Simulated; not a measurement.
# What r²SCAN and CCSD(T) cost for C3H6O3S

C3H6O3S (SMILES CC1COS(=O)O1) has 13 atoms, and is taken here as neutral and with spin multiplicity 1. A run at the CCSD(T)/def2-SVP level (132 basis functions) took 23 s, on 4 threads of an Arm Neoverse V1. Every run below took under a minute.

Neighbour distances: S–O 1.47 to 1.69 Å, C–O 1.43 to 1.44 Å, C–C 1.52 to 1.54 Å, C–H 1.10 Å. Single points, computed with an electronic-structure code. Hardware for each run: 4 threads of an Arm Neoverse V1.

| Method | Basis | Energy (hartree) | Correlation energy (hartree) | Wall time | Notes |
| --- | --- | --- | --- | --- | --- |
| MP2 | def2-TZVPP (312 functions) | −740.72344 | −1.40449 | 7.5 s | 11 frozen orbitals |
| CCSD(T) | def2-SVP (132 functions) | −739.92551 | −1.19538 | 23 s | 11 frozen orbitals |

No ratio is drawn from the two times, since the runs differ in settings.

Another geometry was used too. Neighbour distances: S–O 1.43 to 1.69 Å, C–O 1.40 Å, C–C 1.53 to 1.54 Å, C–H 1.09 to 1.10 Å. Single point, run with an electronic-structure code. Settings: def2-SVP (132 functions); no search from other starts. r²SCAN-D4 took 1.8 s on 4 threads of an Arm Neoverse V1. Result: energy −741.14064 hartree.

The CCSD(T)/def2-SVP run was launched with `dft run input.yaml --threads 4 --pin off --max-ram 7830MiB --events-out events.jsonl --progress --plain --runs-dir runs`.

Each time is the wall time of a single run on a host shared with other jobs, which makes it rough. The program was a development build of December 2026, and later builds may differ in speed. Unless noted, its times include a search for a lower state from other starts. The results hold for the settings shown, and need not be converged.
